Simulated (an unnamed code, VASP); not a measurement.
How long does r²SCAN take for CaGa2P2?

The system is a crystal of composition CaGa2P2. A relaxation of cell and atoms at the r²SCAN+rVV10 level (10 atoms, 12×12×2 k mesh) finished in 53 s in the unnamed code, on 4 threads of an Arm Neoverse V1.

Starting cell: 10 atoms, space group P6_3/mmc, edges of 3.821, 3.821 and 16.248 Å, angles of 90°, 90° and 120°, 20.54 Å³ per atom. Relaxation of cell and atoms, computed with the unnamed code. Settings: plane waves to 500 eV with PAW; a 12×12×2 k mesh; no spin polarisation. r²SCAN+rVV10 took 53 s on 4 threads of an Arm Neoverse V1. Result: relaxed volume 20.72 Å³/atom, gap 0.40 eV.

The cell is the same as at the start above. Single point with forces, stress and fields on a grid, computed with VASP 6.6.1. Settings: plane waves to 500 eV with PAW (Ca_sv, Ga_d, P); a 6×6×2 k mesh; no spin polarisation; PBEsol. Result: gap 0.05 eV, pressure 0.1 GPa, largest force 0.017 eV/Å.

The r²SCAN+rVV10 run was launched with:
    dft run input.yaml --threads 4 --pin off --max-ram 4608MiB --backend cpu --events-out ev --progress --plain --runs-dir out

Each time is the wall time of a single run on a host shared with other jobs, which makes it rough. The times of the unnamed code are those of a development build of December 2026. Gaps are read on the k mesh, which can miss the band edges. Results belong to these settings; their convergence is not shown here.
